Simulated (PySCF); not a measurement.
# C4H4BClN2O2: results and run times by method

C4H4BClN2O2 (SMILES OB(O)c1nccnc1Cl) has 14 atoms, and is taken here as neutral and with spin multiplicity 1. An NMR calculation at the B3LYP/pcSseg-1 level (197 basis functions) took 24 s in PySCF, on 1 thread of an AMD EPYC 7B13 (Zen 3).

Neighbour distances include: C–Cl 1.73 Å, B–O 1.35 to 1.36 Å, C–N 1.32 to 1.34 Å, C–C 1.39 to 1.40 Å. NMR calculation, computed with PySCF 2.14.0 (with in-house routines). Settings: pcSseg-1 (197 functions); density fitting; continuum solvent, dichloromethane. B3LYP took 24 s on 1 thread of an AMD EPYC 7B13 (Zen 3). Result: mean C shielding 24.5 ppm, mean H shielding 23.55 ppm, HOMO–LUMO gap 5.35 eV.

Another geometry was used too. Neighbour distances include: C–Cl 1.71 Å, B–O 1.35 Å, C–N 1.32 to 1.33 Å, C–C 1.39 to 1.40 Å. Single point, run with PySCF 2.14.0 (with in-house routines). Settings: def2-SVP (164 functions); density fitting; continuum solvent, dichloromethane. PBE0 took 8.8 s on 1 thread of an AMD EPYC 7B13 (Zen 3). Result: energy −898.83718 hartree, HOMO–LUMO gap 5.82 eV, dipole 3.18 D.

Times are wall-clock times, each measured once on a shared host, where other jobs can slow it. The results hold for the settings shown, and need not be converged.
